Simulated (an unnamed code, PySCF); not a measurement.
# The cost of calculations on GeH2F

GeH2F has 4 atoms, and is taken here with a charge of −1 and with spin multiplicity 3, which need not be its ground state. A run at the full CI/STO-3G level (25 basis functions) took 4.5 s in the unnamed code, on 1 thread of an Arm Neoverse V1.

Neighbour distances: Ge–F 1.94 Å. No bond of normal length joins GeF, H and H, which come within 1.95 Å. Single points, computed with the unnamed code. Settings: STO-3G (25 functions); unrestricted. Each run used 1 thread of an Arm Neoverse V1.

| Method | Energy (hartree) | Correlation energy (hartree) | Wall time | Notes |
| --- | --- | --- | --- | --- |
| BLYP | −2152.08912 | – | 10 s |  |
| PBE | −2151.73478 | – | 9.9 s |  |
| r²SCAN | −2152.25615 | – | 21 s |  |
| HF | −2150.48264 | – | 0.68 s |  |
| B3LYP | −2152.18694 | – | 3.6 s |  |
| PBE0 | −2151.90013 | – | 10 s |  |
| ωB97M-V | −2152.25644 | – | 34 s |  |
| B2PLYP | −2151.73199 | – | 6.9 s | 10 frozen orbitals |
| MP2 | −2150.52537 | −0.04273 | 0.76 s | 10 frozen orbitals |
| RPA@PBE | −2150.64122 | −0.28630 | 11 s | 10 frozen orbitals |
| CCSD(T) | −2150.55419 | −0.07154 | 1.2 s | 10 frozen orbitals |
| CCSDT | −2150.55777 | −0.07512 | 3.3 s | 10 frozen orbitals |
| CCSDT(Q) | −2150.55816 | −0.07551 | 3.9 s | 10 frozen orbitals |
| full CI | −2150.55807 | – | 4.5 s | 10 frozen orbitals |

No ratio to PBE is drawn for the higher levels, because of different settings or searches for a lower state. CCSDT(Q) lies 3.97 millihartree below CCSD(T). The T1 diagnostic reaches 0.067, so coupled cluster is less dependable here than usual.

The geometry is the same as above. Single points, run with PySCF 2.14.0. Settings: STO-3G (25 functions); unrestricted. Each one ran with 1 thread of an Arm Neoverse V1.

| Method | Energy (hartree) | Correlation energy (hartree) | Notes |
| --- | --- | --- | --- |
| r²SCAN | −2152.25617 | – |  |
| PBE0 | −2151.88795 | – |  |
| B2PLYP | −2151.71086 | – | 10 frozen orbitals |
| MP2 | −2150.49595 | −0.03926 | 10 frozen orbitals |

The highest filled level lies above zero in at least one run, where the extra charge is then held only by the finite basis.

The full CI run was launched with `dft run run.yaml --threads 1 --pin off --max-ram 2610MiB --events-out events.jsonl --progress --plain --runs-dir runs`.

Each time is the wall time of a single run on a shared host, where other jobs can slow it. The unnamed code was a development build of December 2026, and later builds may differ in speed. Unless noted, its times include a search for a lower state from other starts. The results hold for the settings shown, and need not be converged.
